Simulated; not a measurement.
# What PBE and PBE0 cost for Be6Se6

Be6Se6 has 12 atoms, and is taken here with a charge of +1 and with spin multiplicity 2. A run at the PBE0-D4/def2-SVP level (246 basis functions) took 77 s, on 4 threads of an AMD EPYC 9R45 (Zen 5). Every run below took under five minutes.

Neighbour distances: Be–Se 2.17 to 2.20 Å. Single points, run with an electronic-structure code. Settings: def2-SVP (246 functions); unrestricted; no search from other starts. Each run used 4 threads of an AMD EPYC 9R45 (Zen 5).

| Method | Energy (hartree) | Wall time | Notes |
| --- | --- | --- | --- |
| PBE-D4 | −14493.98460 | 15 s | started from an earlier run |
| B97M-V | −14493.79429 | 76 s | started from an earlier run |
| PBE0-D4 | −14494.46914 | 77 s |  |

No ratio to PBE-D4 is drawn for B97M-V or PBE0-D4, because of different settings or a start from an earlier run.

The PBE0-D4 run was launched with `dft run in.yaml --threads 4 --pin off --events-out ev --progress --plain --max-ram 6963MiB`.

Each time is the wall time of a single run on a shared host, where other jobs can slow it. The program was a development build of December 2026, and later builds may differ in speed. Results belong to these settings; their convergence is not shown here.
